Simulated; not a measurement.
Ag2H3: results and run times by method

Ag2H3 has 5 atoms, and is taken here with a charge of −1 and with spin multiplicity 3, which need not be its ground state. A run at the RPA@PBE/def2-TZVPD level (107 basis functions) finished in 3.0 s, on 4 threads of an Arm Neoverse V1, building on an earlier run. Every run below took under ten seconds.

Neighbour distances: Ag–Ag 2.67 Å, Ag–H 1.66 to 1.84 Å. Single points, computed with an electronic-structure code. Settings: def2-TZVPD (107 functions); unrestricted; core potential; started from an earlier run. Each run used 4 threads of an Arm Neoverse V1.

Method      Energy (hartree)  Correlation energy (hartree)  Wall time  Notes
LDA         −295.18739        –                             0.80 s     no search from other starts
PBE-D4      −295.74199        –                             1.6 s      no search from other starts
r²SCAN-D4   −295.81487        –                             4.1 s      no search from other starts
LC-ωPBE     −295.73497        –                             4.0 s      no search from other starts
PBE0-D4     −295.68498        –                             9.5 s
r²SCANh-D4  −295.77459        –                             4.2 s      no search from other starts
PBE-QIDH    −295.41062        –                             7.0 s      no frozen orbitals; no search from other starts
RPA@PBE     −295.19767        −1.44743                      3.0 s      no frozen orbitals; no search from other starts

No ratio to PBE-D4 is drawn for the higher levels, because of different settings or a start from an earlier run. The highest filled level lies above zero in at least one run, where the extra charge is then held only by the finite basis.

The RPA@PBE run was launched with:
    dft run in.yaml --threads 4 --pin off --events-out ev --progress --plain --max-ram 3916MiB

Times are wall-clock times, each measured once on a shared host, where other jobs can slow it. The times of the program are those of a development build of December 2026. Unless noted, its times include a search for a lower state from other starts. Results belong to these settings; their convergence is not shown here.
